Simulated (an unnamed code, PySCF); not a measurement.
# C4H9BSSi: results and run times by method

C4H9BSSi has 16 atoms, and is taken here as neutral and with spin multiplicity 1. A run at the CCSD(T)/def2-SVP level (151 basis functions) needed 32 s in the unnamed code, on 4 threads of an Arm Neoverse V1.

Neighbour distances include: Si–S 2.18 Å, C–S 1.89 Å, B–S 2.34 Å, C–C 1.21 to 1.46 Å. Single points, run with the unnamed code. Each one ran with 4 threads of an Arm Neoverse V1.
- MP2 (def2-TZVPP, 365 functions; 15 frozen orbitals): 13 s; energy −868.94894 hartree, correlation energy −1.05419 hartree
- CCSD(T) (def2-SVP, 151 functions; 15 frozen orbitals): 32 s; energy −868.41926 hartree, correlation energy −0.96339 hartree

No ratio is drawn from the two times, since the runs differ in settings.

Another geometry was used too. Neighbour distances include: Si–S 2.17 Å, C–S 1.85 Å, B–S 2.09 Å, C–C 1.20 to 1.45 Å. NMR calculation with field gradients, computed with PySCF 2.14.0 (with in-house routines). Settings: pcSseg-1 (178 functions); density fitting; PBE0. Result: mean C shielding 135.5 ppm, mean H shielding 28.70 ppm, HOMO–LUMO gap 6.87 eV.

Another geometry was used too. Neighbour distances include: Si–S 2.18 Å, C–S 1.85 Å, B–S 2.07 Å, C–C 1.20 to 1.44 Å. Single point, computed with the unnamed code. Settings: def2-SVP (151 functions); no search from other starts. r²SCAN-D4 took 2.4 s on 4 threads of an Arm Neoverse V1. Result: energy −869.79579 hartree.

The CCSD(T)/def2-SVP run was launched with `dft run input.yaml --threads 4 --pin off --max-ram 7830MiB --events-out events.jsonl --progress --plain --runs-dir runs`.

Each time is the wall time of a single run on a shared host, where other jobs can slow it. The unnamed code was a development build of December 2026, and later builds may differ in speed. Unless noted, its times include a search for a lower state from other starts. The results hold for the settings shown, and need not be converged.
